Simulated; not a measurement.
# Timings for MoTe2: PBE, RPA@PBE and more

MoTe2 has 3 atoms, and is taken here with a charge of +1 and with spin multiplicity 2. A run at the RPA@PBE/def2-TZVP level (140 basis functions) needed 7.0 s, on 4 threads of an Arm Neoverse V1, building on an earlier run.

Neighbour distances: Mo–Te 2.46 Å. Single points, run with an electronic-structure code. Settings: def2-TZVP (140 functions); unrestricted; no search from other starts; core potential; started from an earlier run. Each one ran with 4 threads of an Arm Neoverse V1.

| Method | Energy (hartree) | Correlation energy (hartree) | Wall time | Notes |
| --- | --- | --- | --- | --- |
| LDA | −603.12894 | – | 1.6 s |  |
| PBE-D4 | −604.05067 | – | 3.7 s | also forces |
| B97M-V | −603.99257 | – | 13 s |  |
| r²SCAN-D4 | −604.26662 | – | 7.5 s |  |
| B3LYP-D4 | −604.21584 | – | 5.5 s |  |
| PBE0-D4 | −604.02437 | – | 6.5 s |  |
| r²SCANh-D4 | −604.21908 | – | 12 s |  |
| MP2 | −602.55932 | −1.18474 | 3.5 s | 8 frozen orbitals |
| RPA@PBE | −602.93776 | −1.72746 | 7.0 s | 8 frozen orbitals |

No ratio to PBE-D4 is drawn for the higher levels, since the runs differ in settings. ⟨S²⟩ of the unrestricted determinant reaches 3.69, against 0.75 for a pure spin state.

The RPA@PBE run was launched with `dft run in.yaml --threads 4 --pin off --events-out ev --progress --plain --max-ram 3916MiB`.

Times are wall-clock times, each measured once on a shared host, where other jobs can slow it. The program was a development build of December 2026, and later builds may differ in speed. The results hold for the settings shown, and need not be converged.
